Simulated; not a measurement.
# C4H6BBr at 2 levels of theory: results, times and hardware

C4H6BBr (SMILES BC=C1CC1Br) has 12 atoms, and is taken here as neutral and with spin multiplicity 1. A run at the r²SCAN-D4/def2-SVP level (132 basis functions) needed 1.9 s, on 4 threads of an Arm Neoverse V1. Every run below took under ten seconds.

Neighbour distances include: C–Br 1.94 Å, C–C 1.32 to 1.51 Å, B–C 1.54 Å, C–H 1.08 to 1.09 Å. Single points, run with an electronic-structure code. Each one ran with 4 threads of an Arm Neoverse V1.
- r²SCAN-D4 (def2-SVP, 132 functions; no search from other starts): 1.9 s; energy −2754.38259 hartree
- HF (STO-3G, 49 functions): 0.20 s; energy −2722.05544 hartree

No ratio is drawn from the two times, since the runs differ in settings.

The r²SCAN-D4/def2-SVP run was launched with `dft run input.yaml --threads 4 --pin off --max-ram 7830MiB --events-out events.jsonl --progress --plain --runs-dir runs`.

Each time is the wall time of a single run on a host shared with other jobs, which makes it rough. The program was a development build of December 2026, and later builds may differ in speed. Unless noted, its times include a search for a lower state from other starts. The results hold for the settings shown, and need not be converged.
